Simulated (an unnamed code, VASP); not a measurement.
# BaWN3: PBEsol and r²SCAN

The system is a crystal of composition BaWN3. A relaxation of cell and atoms at the r²SCAN+rVV10 level (10 atoms, 6×6×6 k mesh) finished in 41 s in the unnamed code, on 4 threads of an Arm Neoverse V2.

Starting cell: 10 atoms, space group P6_3/mmc, edges of 5.844, 5.844 and 5.167 Å, angles of 90°, 90° and 120°, 15.28 Å³ per atom. Relaxation of cell and atoms, run with the unnamed code. Settings: plane waves to 500 eV with PAW; a 6×6×6 k mesh; no spin polarisation. r²SCAN+rVV10 took 41 s on 4 threads of an Arm Neoverse V2. Result: relaxed volume 15.62 Å³/atom, no gap.

The cell is the same as at the start above. Single point with forces and stress, run with VASP 6.6.1. Settings: plane waves to 600 eV with PAW (Ba_sv, N, W_sv); a 6×6×6 k mesh; no spin polarisation; PBEsol. Result: no gap, pressure 1.5 GPa, largest force 0.083 eV/Å.

The r²SCAN+rVV10 run was launched with `dft run input.yaml --threads 4 --pin off --max-ram 4608MiB --backend cpu --events-out ev --progress --plain --runs-dir out`.

Each time is the wall time of a single run on a host shared with other jobs, which makes it rough. The times of the unnamed code are those of a development build of December 2026. The results hold for the settings shown, and need not be converged.
